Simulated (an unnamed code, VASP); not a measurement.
How long does r²SCAN take for LuAgTe2?

The system is a crystal of composition LuAgTe2. A relaxation of cell and atoms at the r²SCAN+rVV10 level (8 atoms, 4×4×4 k mesh) needed 37 s in the unnamed code, on 4 threads of an AMD EPYC 9R45 (Zen 5).

Starting cell: 8 atoms, space group I4/mcm, edges of 6.319 Å, angles of 109.3°, 109.3° and 109.8°, 24.28 Å³ per atom. Relaxation of cell and atoms, run with the unnamed code. Further output: fields on a grid. Settings: plane waves to 500 eV with PAW; a 4×4×4 k mesh; no spin polarisation. r²SCAN+rVV10 took 37 s on 4 threads of an AMD EPYC 9R45 (Zen 5). Result: relaxed volume 25.07 Å³/atom, no gap.

The cell is the same as at the start above. Single point with forces, stress and fields on a grid, run with VASP 6.6.1. Settings: plane waves to 600 eV with PAW (Ag, Lu, Te); a 4×4×4 k mesh; no spin polarisation; PBEsol. Result: no gap, pressure 0.1 GPa, largest force 0.007 eV/Å.

The r²SCAN+rVV10 run was launched with:
    dft run input.yaml --threads 4 --pin off --max-ram 4608MiB --backend cpu --events-out ev --progress --plain --runs-dir out

Times are wall-clock times, each measured once on a host shared with other jobs, which makes it rough. The unnamed code was a development build of December 2026, and later builds may differ in speed. Results belong to these settings; their convergence is not shown here.
